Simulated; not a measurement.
# The cost of calculations on Li2Si

Li2Si has 3 atoms, and is taken here with a charge of −1 and with spin multiplicity 2. A run at the PBE0-D4/def2-TZVPD level (77 basis functions) needed 1.6 s, on 4 threads of an AMD EPYC 9R45 (Zen 5). Every run below took under ten seconds.

Neighbour distances: Li–Si 2.51 Å. Single points, run with an electronic-structure code. Settings: def2-TZVPD (77 functions); unrestricted. Each run used 4 threads of an AMD EPYC 9R45 (Zen 5).

| Method | Energy (hartree) | Wall time | Notes |
| --- | --- | --- | --- |
| PBE-D4 | −304.30301 | 0.35 s | no search from other starts; started from an earlier run |
| r²SCAN-D4 | −304.45422 | 0.60 s | no search from other starts; started from an earlier run |
| PBE0-D4 | −304.33162 | 1.6 s |  |

No ratio to PBE-D4 is drawn for r²SCAN-D4 or PBE0-D4, because of different settings or a start from an earlier run. The highest filled level lies above zero in at least one run, where the extra charge is then held only by the finite basis. ⟨S²⟩ of the unrestricted determinant reaches 1.55, against 0.75 for a pure spin state.

The PBE0-D4 run was launched with `dft run in.yaml --threads 4 --pin off --events-out ev --progress --plain --max-ram 3916MiB`.

Times are wall-clock times, each measured once on a shared host, where other jobs can slow it. The program was a development build of December 2026, and later builds may differ in speed. Unless noted, its times include a search for a lower state from other starts. Results belong to these settings; their convergence is not shown here.
